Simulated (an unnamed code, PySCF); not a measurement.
# Timings for C3H4BCl2N: PBE, CCSD(T) and more

C3H4BCl2N (SMILES [H]N=C(C=C)B(Cl)Cl) has 11 atoms, and is taken here as neutral and with spin multiplicity 1. A run at the CCSD(T)/def2-SVP level (126 basis functions) finished in the unnamed code, on 2 threads of an Intel Xeon at 2.7 GHz.

Neighbour distances include: B–Cl 1.74 to 1.75 Å, C–N 1.28 Å, C–C 1.34 to 1.47 Å, B–C 1.58 Å. NMR calculations, run with PySCF 2.14.0 (with in-house routines). Settings: pcSseg-1 (153 functions); density fitting. Each one ran with 1 thread of an Arm Neoverse V1.

| Method | Mean C shielding (ppm) | Mean H shielding (ppm) | HOMO–LUMO gap (eV) | Wall time |
| --- | --- | --- | --- | --- |
| LDA | 17.6 | 23.55 | 3.27 | 18 s |
| PBE | 24.5 | 24.10 | 3.42 | 20 s |
| B97-2 | 30.4 | 24.32 | 5.63 | 13 s |
| LC-ωPBE | 27.3 | 24.07 | 10.96 | 25 s |
| PBE0 | 27.4 | 24.12 | 5.93 | 13 s |

With matching settings and hardware, PBE0 took about 0.62 times as long as PBE. A ratio under one can come from fewer iterations or a quieter host.

Another geometry was used too. Neighbour distances include: B–Cl 1.75 to 1.76 Å, C–N 1.29 Å, C–C 1.34 to 1.47 Å, B–C 1.58 Å. Single points, computed with the unnamed code. Each one ran with 2 threads of an Intel Xeon at 2.7 GHz.

| Method | Basis | Energy (hartree) | Correlation energy (hartree) | Notes |
| --- | --- | --- | --- | --- |
| MP2 | def2-TZVPP (295 functions) | −1115.35485 | −1.14840 | 15 frozen orbitals |
| CCSD(T) | def2-SVP (126 functions) | −1114.67165 | −0.99533 | 15 frozen orbitals |

Another geometry was used too. Neighbour distances include: B–Cl 1.71 to 1.72 Å, C–N 1.28 Å, C–C 1.33 to 1.47 Å, B–C 1.60 Å. Single point, run with the unnamed code. Settings: def2-SVP (126 functions); no search from other starts; r²SCAN-D4 on 2 threads of an Intel Xeon at 2.7 GHz. Result: energy −1116.16524 hartree.

The CCSD(T)/def2-SVP run was launched with `dft run input.yaml --threads 2 --pin off --max-ram 4350MiB --events-out events.jsonl --progress --plain --runs-dir runs`.

Each time is the wall time of a single run on a host shared with other jobs, which makes it rough. The unnamed code was a development build of December 2026. Results belong to these settings; their convergence is not shown here.
